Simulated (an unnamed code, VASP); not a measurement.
# What r²SCAN cost for NaBiCl4

The system is a crystal of composition NaBiCl4. A relaxation of cell and atoms at the r²SCAN+rVV10 level (6 atoms, 4×4×4 k mesh) needed 47 min in VASP, with 1 MPI rank on an AMD EPYC (Zen 5).

Starting cell: 6 atoms, space group P4/mmm, edges of 5.328, 5.328 and 8.523 Å, angles of 90°, 40.32 Å³ per atom. Relaxation of cell and atoms, computed with VASP 6.6.1. Settings: plane waves to 550 eV with PAW (Bi_d, Cl, Na_pv); a 4×4×4 k mesh; no spin polarisation. r²SCAN+rVV10 took 47 min with 1 MPI rank on an AMD EPYC (Zen 5). Result: relaxed volume 40.71 Å³/atom, gap 1.65 eV.

The time of r²SCAN+rVV10 includes a first relaxation with PBE, which took 11 min.

Starting cell: 12 atoms, space group P1, edges of 10.546, 5.340 and 8.443 Å, angles of 90°, 89.8° and 90.9°, 39.61 Å³ per atom. Relaxation of cell and atoms, computed with the unnamed code. Settings: plane waves to 420 eV with PAW; a 2×4×2 k mesh; no spin polarisation; PBEsol. Result: relaxed volume 27.22 Å³/atom, gap 3.14 eV.

Each step of the r²SCAN+rVV10 run was launched with `mpirun -np 1 vasp_std > vasp.out`.

Times are wall-clock times, each measured once on a shared host, where other jobs can slow it. Gaps are read on the k mesh, which can miss the band edges. The results hold for the settings shown, and need not be converged.
